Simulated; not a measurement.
# What PBE and CCSD(T) cost for Ga3P3

Ga3P3 has 6 atoms, and is taken here as neutral and with spin multiplicity 1. A run at the CCSD(T)/def2-SVP level (150 basis functions) needed 50 s, on 4 threads of an Arm Neoverse N1, building on an earlier run. Every run below took under a minute.

Neighbour distances: Ga–P 2.52 to 2.79 Å, P–P 2.18 to 2.23 Å. Single points, run with an electronic-structure code. Settings: no search from other starts; started from an earlier run. Each run used 4 threads of an Arm Neoverse N1.
- PBE-D4 (def2-TZVP, 255 functions; also forces): 8.0 s; energy −6797.45628 hartree, HOMO–LUMO gap 1.56 eV, dipole 1.96 D
- revPBE-D4 (def2-TZVP, 255 functions): 7.0 s; energy −6798.19373 hartree, HOMO–LUMO gap 1.56 eV
- r²SCAN-D4 (def2-TZVP, 255 functions): 19 s; energy −6798.64914 hartree, HOMO–LUMO gap 1.71 eV
- PBE0-D4 (def2-TZVP, 255 functions): 22 s; energy −6797.62823 hartree, HOMO–LUMO gap 2.93 eV
- ωB97X-V (def2-TZVP, 255 functions): 38 s; energy −6798.01557 hartree, HOMO–LUMO gap 6.43 eV
- CCSD(T) (def2-SVP, 150 functions; 42 frozen orbitals): 50 s; energy −6791.93829 hartree, correlation energy −1.01172 hartree

No ratio to PBE-D4/def2-TZVP is drawn for the higher levels, since the runs differ in settings.

The CCSD(T)/def2-SVP run was launched with `dft run in.yaml --threads 4 --pin off --events-out ev --progress --plain --max-ram 4787MiB`.

Times are wall-clock times, each measured once on a host shared with other jobs, which makes it rough. The times of the program are those of a development build of December 2026. The results hold for the settings shown, and need not be converged.
